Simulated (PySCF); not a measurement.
# Timings for CH5F3Si3: PBE0 and B3LYP

CH5F3Si3 (SMILES F[SiH]1[SiH2]C(F)(F)[SiH2]1) has 12 atoms, and is taken here as neutral and with spin multiplicity 1. A TDDFT calculation at the B3LYP/def2-SVPD level (201 basis functions) took 58 s in PySCF, on 1 thread of an Arm Neoverse N1. Every run below took under a minute.

Neighbour distances include: Si–Si 2.34 Å, Si–F 1.63 Å, Si–C 1.98 Å, C–F 1.38 to 1.39 Å. TDDFT calculation with polarisability, run with PySCF 2.14.0 (with in-house routines). Settings: def2-SVPD (201 functions); density fitting. B3LYP (8 singlets and 3 triplets) took 58 s on 1 thread of an Arm Neoverse N1. Result: lowest singlet excitation 3.93 eV, HOMO–LUMO gap 5.06 eV.

The geometry is the same as above. NMR calculation with field gradients, computed with PySCF 2.14.0 (with in-house routines). Settings: pcSseg-1 (165 functions); density fitting. PBE0 took 37 s on 1 thread of an Arm Neoverse N1. Result: mean C shielding 39.5 ppm, mean H shielding 26.48 ppm, HOMO–LUMO gap 5.41 eV.

Each time is the wall time of a single run on a shared host, where other jobs can slow it. Results belong to these settings; their convergence is not shown here.
